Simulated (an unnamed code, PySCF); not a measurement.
What r²SCAN cost for C5H6BFO

C5H6BFO (SMILES FBC1C=COC=C1) has 14 atoms, and is taken here as neutral and with spin multiplicity 1.

Neighbour distances include: C–O 1.37 Å, B–F 1.31 Å, C–C 1.32 to 1.51 Å, B–C 1.59 Å. Single points, run with the unnamed code. Hardware for each run: 4 threads of an Arm Neoverse V1.

Method     Basis                     Energy (hartree)  Wall time  Notes
r²SCAN-D4  def2-SVP (142 functions)  −393.55225        1.6 s      no search from other starts
HF         STO-3G (46 functions)     −386.77745        0.18 s

No cost ratio is given, since the runs differ in settings.

Another geometry was used too. Neighbour distances include: B–F 1.31 Å, C–O 1.37 Å, C–C 1.32 to 1.51 Å, B–C 1.59 Å. NMR calculation with field gradients and fields on a grid, computed with PySCF 2.14.0 (with in-house routines). Settings: pcSseg-1 (166 functions); density fitting; PBE0. Result: mean C shielding 79.2 ppm, mean H shielding 26.65 ppm, HOMO–LUMO gap 5.45 eV.

The r²SCAN-D4/def2-SVP run was launched with:
    dft run input.yaml --threads 4 --pin off --max-ram 7830MiB --events-out events.jsonl --progress --plain --runs-dir runs

Each time is the wall time of a single run on a shared host, where other jobs can slow it. The times of the unnamed code are those of a development build of December 2026. Unless noted, its times include a search for a lower state from other starts. Results belong to these settings; their convergence is not shown here.
